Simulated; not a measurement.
# C2H5BOS at 11 levels of theory: results, times and hardware

C2H5BOS (SMILES BOC1CS1) has 10 atoms, and is taken here as neutral and with spin multiplicity 1. A run at the CCSD(T)/def2-TZVPP level (236 basis functions) took 72 s, on 4 threads of an AMD EPYC 7R13 (Zen 3). Every run below took under five minutes.

Neighbour distances include: C–S 1.80 to 1.81 Å, C–O 1.39 Å, B–O 1.35 Å, C–C 1.47 Å. Single points, computed with an electronic-structure code. Each run used 4 threads of an AMD EPYC 7R13 (Zen 3).

| Method | Basis | Energy (hartree) | Correlation energy (hartree) | HOMO–LUMO gap (eV) | Dipole (D) | Wall time | Notes |
| --- | --- | --- | --- | --- | --- | --- | --- |
| LDA | def2-TZVPP (236 functions) | −574.64049 | – | 3.96 | – | 1.0 s |  |
| revPBE-D4 | def2-TZVPP (236 functions) | −577.46347 | – | 4.16 | – | 1.5 s |  |
| B97M-V | def2-TZVPP (236 functions) | −577.45509 | – | 4.67 | – | 5.5 s |  |
| r²SCAN-D4 | def2-TZVPP (236 functions) | −577.43751 | – | 4.70 | 1.66 | 3.3 s | also forces |
| HSE06-D4 | def2-TZVPP (236 functions) | −577.20337 | – | 5.55 | – | 2.4 s |  |
| PBE0-D4 | def2-TZVPP (236 functions) | −577.22110 | – | 6.34 | – | 2.3 s |  |
| r²SCANh-D4 | def2-TZVPP (236 functions) | −577.42728 | – | 5.51 | – | 3.3 s |  |
| B2PLYP | def2-TZVPP (236 functions) | −577.29162 | – | – | – | 3.8 s | 9 frozen orbitals |
| MP2 | def2-QZVPP (448 functions) | −576.72575 | −0.90280 | – | – | 15 s | 9 frozen orbitals |
| RPA@PBE | def2-TZVPP (236 functions) | −577.12335 | −1.37612 | – | – | 3.5 s | 9 frozen orbitals |
| CCSD(T) | def2-TZVPP (236 functions) | −576.72140 | −0.91811 | – | – | 72 s | 9 frozen orbitals |

On like hardware and at like settings, B2PLYP/def2-TZVPP took about 3.8 times as long as LDA/def2-TZVPP, RPA@PBE/def2-TZVPP about 3.5 times and CCSD(T)/def2-TZVPP about 72 times. No ratio to LDA/def2-TZVPP is drawn for r²SCAN-D4/def2-TZVPP or MP2/def2-QZVPP, since the runs differ in settings.

The CCSD(T)/def2-TZVPP run was launched with `dft run in.yaml --threads 4 --pin off --events-out ev --progress --plain --max-ram 10444MiB`.

Times are wall-clock times, each measured once on a host shared with other jobs, which makes it rough. The times of the program are those of a development build of December 2026. Unless noted, its times include a search for a lower state from other starts. Results belong to these settings; their convergence is not shown here.
